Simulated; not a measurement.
# The cost of calculations on LiSbS2

The system is a crystal of composition LiSbS2. A run at the G₀W₀@PBE level (4 atoms, 4×4×4 k mesh) needed 3.6 min, on 2 threads of an AMD EPYC 9R45 (Zen 5).

Cell: 4 atoms, space group R-3m, edges of 6.654 Å, angles of 33.9°, 20.45 Å³ per atom. Single points, computed with an electronic-structure code. Settings: plane waves to 420 eV with PAW; no spin polarisation.
- PBEsol (6×6×6 mesh; also forces and stress): 1.9 s on 4 threads of an Arm Neoverse N1; gap 0.95 eV, pressure −1.6 GPa, largest force 0.027 eV/Å
- HSE06 (4×4×4 mesh; also forces and stress): 33 s on 4 threads of an Arm Neoverse N1; gap 1.51 eV, pressure −1.1 GPa, largest force 0.112 eV/Å
- G₀W₀@HSE06 (4×4×4 mesh; 307 empty bands; screening to 140 eV; contour deformation): 2.4 min on 2 threads of an AMD EPYC 9R45 (Zen 5); gap 1.69 eV
- G₀W₀@LDA (4×4×4 mesh; 307 empty bands; screening to 140 eV; contour deformation): 69 s on 2 threads of an AMD EPYC 9R45 (Zen 5); gap 1.46 eV
- G₀W₀@PBE (4×4×4 mesh; 565 empty bands; screening to 210 eV; contour deformation): 3.6 min on 2 threads of an AMD EPYC 9R45 (Zen 5); gap 1.51 eV

No ratio to PBEsol is drawn for the higher levels, since the runs differ in hardware or settings. The 1.69 eV of G₀W₀@HSE06 is a quasiparticle gap; its starting point has 1.51 eV.

The G₀W₀@PBE run was launched with `dft run input.yaml --threads 2 --pin off --max-ram 3686MiB --backend cpu --events-out ev --progress --plain --runs-dir out`.

Times are wall-clock times, each measured once on a shared host, where other jobs can slow it. The times of the program are those of a development build of December 2026. Gaps are read on the k mesh, which can miss the band edges. Results belong to these settings; their convergence is not shown here.
